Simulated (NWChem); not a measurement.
# CH5OSi: results and run times by method

CH5OSi (SMILES OC[SiH2]) has 8 atoms, and is taken here as neutral and with spin multiplicity 2. A run at the B2PLYP/6-31G level (41 basis functions) took 17 s in NWChem, on 1 thread of an Intel Xeon 6975P-C (Granite Rapids). Every run below took under a minute.

Neighbour distances include: Si–C 1.91 Å, C–O 1.42 Å, Si–H 1.46 Å, O–H 0.96 Å. Single points, computed with NWChem 7.3.0. Settings: unrestricted. Hardware for each run: 1 thread of an Intel Xeon 6975P-C (Granite Rapids).
- HF (3-21G, 41 functions; also forces): 1.9 s; energy −402.33052 hartree
- B3LYP (6-31G*, 59 functions; Cartesian functions; also forces): 30 s; energy −405.74946 hartree, dipole 1.22 D
- B2PLYP (6-31G, 41 functions; 7 frozen orbitals): 17 s; energy −405.35990 hartree

No ratio to HF/3-21G is drawn for B3LYP/6-31G* or B2PLYP/6-31G, since the runs differ in settings.

The B2PLYP/6-31G run was launched with `nwchem calc.nw > calc.out`.

Times are wall-clock times, each measured once on a shared host, where other jobs can slow it. The results hold for the settings shown, and need not be converged.
